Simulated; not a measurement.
# The cost of calculations on Pd3Ag

Pd3Ag has 4 atoms, and is taken here with a charge of −1 and with spin multiplicity 3, which need not be its ground state. A run at the PBE0-D4/def2-TZVPD level (160 basis functions) took 21 s, on 4 threads of an Arm Neoverse V1. Every run below took under a minute.

Neighbour distances: Pd–Ag 2.71 Å, Pd–Pd 2.59 Å. Single points, computed with an electronic-structure code. Settings: def2-TZVPD (160 functions); unrestricted; no search from other starts; core potential. Each one ran with 4 threads of an Arm Neoverse V1.

| Method | Energy (hartree) | Wall time | Notes |
| --- | --- | --- | --- |
| PBE-D4 | −530.92200 | 16 s | started from an earlier run |
| r²SCAN-D4 | −531.00868 | 24 s | started from an earlier run |
| PBE0-D4 | −530.77267 | 21 s |  |

No ratio to PBE-D4 is drawn for r²SCAN-D4 or PBE0-D4, because of different settings or a start from an earlier run. The highest filled level lies above zero in at least one run, where the extra charge is then held only by the finite basis.

The PBE0-D4 run was launched with `dft run in.yaml --threads 4 --pin off --events-out ev --progress --plain --max-ram 3916MiB`.

Each time is the wall time of a single run on a host shared with other jobs, which makes it rough. The program was a development build of December 2026, and later builds may differ in speed. The results hold for the settings shown, and need not be converged.
